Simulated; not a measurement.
The cost of calculations on MnO2

MnO2 has 3 atoms, and is taken here with a charge of −1 and with spin multiplicity 1. A run at the MP2/def2-TZVPD level (128 basis functions) needed 7.0 s, on 4 threads of an Arm Neoverse N1, building on an earlier run. Every run below took under a minute.

Neighbour distances: Mn–O 1.59 Å. Single points, run with an electronic-structure code. Settings: def2-TZVPD (128 functions); no search from other starts; started from an earlier run. Hardware for each run: 4 threads of an Arm Neoverse N1.

Method     Energy (hartree)  Correlation energy (hartree)  HOMO–LUMO gap (eV)  Wall time  Notes
PBE-D4     −1301.17691       –                             –                   1.4 s
r²SCAN-D4  −1301.43228       –                             0.37                3.9 s      also forces
HF         −1299.33697       –                             9.02                1.9 s
B3LYP-D4   −1301.53706       –                             2.14                3.9 s
HSE06-D4   −1301.08951       –                             1.87                4.0 s
ωB97M-V    −1301.37723       –                             7.07                17 s
MP2        −1300.43903       −1.10204                      –                   7.0 s      7 frozen orbitals

No ratio to PBE-D4 is drawn for the higher levels, because of different settings or a start from an earlier run. The highest filled level lies above zero in at least one run, where the extra charge is then held only by the finite basis.

The MP2 run was launched with:
    dft run in.yaml --threads 4 --pin off --events-out ev --progress --plain --max-ram 3916MiB

Times are wall-clock times, each measured once on a host shared with other jobs, which makes it rough. The program was a development build of December 2026, and later builds may differ in speed. The results hold for the settings shown, and need not be converged.
